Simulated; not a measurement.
# Ag3S at 8 levels of theory: results, times and hardware

Ag3S has 4 atoms, and is taken here with a charge of +1 and with spin multiplicity 3, which need not be its ground state. A run at the RPA@PBE/def2-TZVP level (157 basis functions) took 16 s, on 4 threads of an Intel Xeon at 2.5 GHz, building on an earlier run. Every run below took under a minute.

Neighbour distances: Ag–S 2.49 Å. Single points, run with an electronic-structure code. Settings: def2-TZVP (157 functions); unrestricted; no search from other starts; core potential; started from an earlier run. Each run used 4 threads of an Intel Xeon at 2.5 GHz.

| Method | Energy (hartree) | Correlation energy (hartree) | Wall time | Notes |
| --- | --- | --- | --- | --- |
| LDA | −836.79926 | – | 5.0 s |  |
| PBE-D4 | −838.82654 | – | 6.5 s |  |
| r²SCAN-D4 | −839.06627 | – | 16 s |  |
| HF | −835.71804 | – | 9.0 s |  |
| B3LYP-D4 | −839.13357 | – | 12 s |  |
| PBE0-D4 | −838.79649 | – | 11 s |  |
| ωB97M-V | −838.71032 | – | 41 s |  |
| RPA@PBE | −837.71335 | −2.10046 | 16 s | 5 frozen orbitals |

No ratio to PBE-D4 is drawn for the higher levels, because of a start from an earlier run.

The RPA@PBE run was launched with `dft run in.yaml --threads 4 --pin off --events-out ev --progress --plain --max-ram 3916MiB`.

Times are wall-clock times, each measured once on a host shared with other jobs, which makes it rough. The program was a development build of December 2026, and later builds may differ in speed. Results belong to these settings; their convergence is not shown here.
